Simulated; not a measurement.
C5H6ClNS: results and run times by method

C5H6ClNS (SMILES CC(C#N)=C(S)CCl) has 14 atoms, and is taken here as neutral and with spin multiplicity 1. A run at the CCSD(T)/def2-SVP level (150 basis functions) needed 70 s, on 2 threads of an Arm Neoverse V2.

Neighbour distances include: C–Cl 1.81 Å, C–S 1.76 Å, C–N 1.18 Å, C–C 1.38 to 1.51 Å. Single points, run with an electronic-structure code. Each run used 2 threads of an Arm Neoverse V2.

Method   Basis                       Energy (hartree)  Correlation energy (hartree)  HOMO–LUMO gap (eV)  Dipole (D)  Wall time  Notes
PBE0     def2-SVPD (222 functions)   −1106.24233       –                             5.20                3.24        14 s       also forces
MP2      def2-TZVPP (354 functions)  −1105.76513       −1.37420                      –                   –           24 s       16 frozen orbitals
CCSD(T)  def2-SVP (150 functions)    −1105.02309       −1.20558                      –                   –           70 s       16 frozen orbitals

No ratio to PBE0/def2-SVPD is drawn for MP2/def2-TZVPP or CCSD(T)/def2-SVP, since the runs differ in settings.

Another geometry was used too. Neighbour distances include: C–Cl 1.80 Å, C–S 1.76 Å, C–N 1.15 Å, C–C 1.35 to 1.50 Å. Single point, run with an electronic-structure code. Settings: def2-SVP (150 functions); no search from other starts. r²SCAN-D4 took 4.5 s on 2 threads of an Arm Neoverse V2. Result: energy −1106.59873 hartree, HOMO–LUMO gap 3.48 eV.

The CCSD(T)/def2-SVP run was launched with:
    dft run input.yaml --threads 2 --pin off --max-ram 5220MiB --events-out events.jsonl --progress --plain --runs-dir runs

Times are wall-clock times, each measured once on a shared host, where other jobs can slow it. The times of the program are those of a development build of December 2026. Unless noted, its times include a search for a lower state from other starts. The results hold for the settings shown, and need not be converged.
